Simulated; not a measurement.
# ThPtSi at 3 levels of theory: results, times and hardware

The system is a crystal of composition ThPtSi. A relaxation at fixed volume at the r²SCAN level (6 atoms, 8×8×8 k mesh) needed 51 s, on 8 threads of an Arm Neoverse V1. Every run below took under a minute.

Starting cell: 6 atoms, space group Imma, edges of 8.188 Å, angles of 151.8°, 150.3° and 41.5°, 21.43 Å³ per atom. Relaxations at fixed volume, computed with an electronic-structure code. Settings: an 8×8×8 k mesh; no spin polarisation. Each run used 8 threads of an Arm Neoverse V1.

| Method | Basis | Gap (eV) | Wall time |
| --- | --- | --- | --- |
| RPBE | PAW, 420 eV | none | 20 s |
| revPBE-D3(BJ) | PAW, 420 eV | none | 20 s |
| r²SCAN | PAW, 500 eV | none | 51 s |

No ratio to RPBE is drawn for r²SCAN, since the runs differ in settings.

The r²SCAN run was launched with `dft run input.yaml --threads 8 --pin off --max-ram 12288MiB --backend cpu --events-out ev --progress --plain --runs-dir out`.

Each time is the wall time of a single run on a host shared with other jobs, which makes it rough. The times of the program are those of a development build of December 2026. The results hold for the settings shown, and need not be converged.
